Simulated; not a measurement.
# WSi70N96 at 2 levels of theory: results, times and hardware

The system is a supercell of composition WSi70N96 with a charge of −1 per cell. A run at the r²SCAN level (167 atoms, 1×1×1 k mesh) needed 49 s, on 8 threads of an Intel Xeon 6975P-C (Granite Rapids). Every run below took under a minute.

Cell: 167 atoms, edges of 13.273, 13.273 and 11.705 Å, angles of 90°, 90° and 120°, 10.69 Å³ per atom. Single points with forces, computed with an electronic-structure code. Settings: a 1×1×1 k mesh; spin-polarised; total moment held. Each run used 8 threads of an Intel Xeon 6975P-C (Granite Rapids).

| Method | Basis | Gap (eV) | Largest force (eV/Å) | Net moment (μB) | Wall time | Notes |
| --- | --- | --- | --- | --- | --- | --- |
| PBE | PAW (an earlier set), 420 eV | 0.17 | 0.017 | 1.00 | 13 s | started from an earlier run |
| r²SCAN | PAW (an earlier set), 500 eV | 0.34 | 0.633 | 1.00 | 49 s |  |

No ratio is drawn from the two times, since the runs differ in settings.

The r²SCAN run was launched with `dft run input.yaml --threads 8 --pin off --max-ram 19783MiB --backend cpu --events-out ev --progress --plain --runs-dir out`.

Each time is the wall time of a single run on a shared host, where other jobs can slow it. The times of the program are those of a development build of December 2026. With spin, its times can include a search for a lower state. Gaps lie between the cell's highest filled and lowest empty level on the k mesh. Results belong to these settings; their convergence is not shown here.
